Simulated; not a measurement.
# Si8NH16: results and run times by method

Si8NH16 has 25 atoms, and is taken here with a charge of −1 and with spin multiplicity 1. A run at the PBE0/def2-TZVP level (423 basis functions) finished in 3.2 s, on one NVIDIA H100 GPU and 2 threads of an AMD EPYC 7R13 (Zen 3). Every run below took under ten seconds.

Neighbour distances: Si–Si 2.34 to 2.36 Å, Si–N 1.77 Å, Si–H 1.50 to 1.51 Å, N–H 1.03 Å. Single points, computed with an electronic-structure code. Settings: def2-TZVP (423 functions); density fitting. Hardware for each run: one NVIDIA H100 GPU and 2 threads of an AMD EPYC 7R13 (Zen 3).

| Method | Energy (hartree) | HOMO–LUMO gap (eV) | Wall time | Notes |
| --- | --- | --- | --- | --- |
| PBE-D4 | −2379.23806 | 0.82 | 2.7 s | no search from other starts; started from an earlier run |
| PBE0 | −2379.43110 | – | 3.2 s | also forces |
| r²SCANh-D4 | −2380.23175 | 1.40 | 2.6 s | no search from other starts; started from an earlier run |

No ratio to PBE-D4 is drawn for PBE0 or r²SCANh-D4, because of different settings or a start from an earlier run. The highest filled level lies above zero in at least one run, where the extra charge is then held only by the finite basis.

The PBE0 run was launched with `dft run in.yaml --threads 2 --pin off --events-out ev --progress --plain --max-ram 22528MiB --backend cuda --devices 0, --max-vram 18GiB`.

Times are wall-clock times, each measured once on a host shared with other jobs, which makes it rough. Other jobs may have used the GPU too. The times of the program are those of a development build of December 2026. Unless noted, its times include a search for a lower state from other starts. The results hold for the settings shown, and need not be converged.
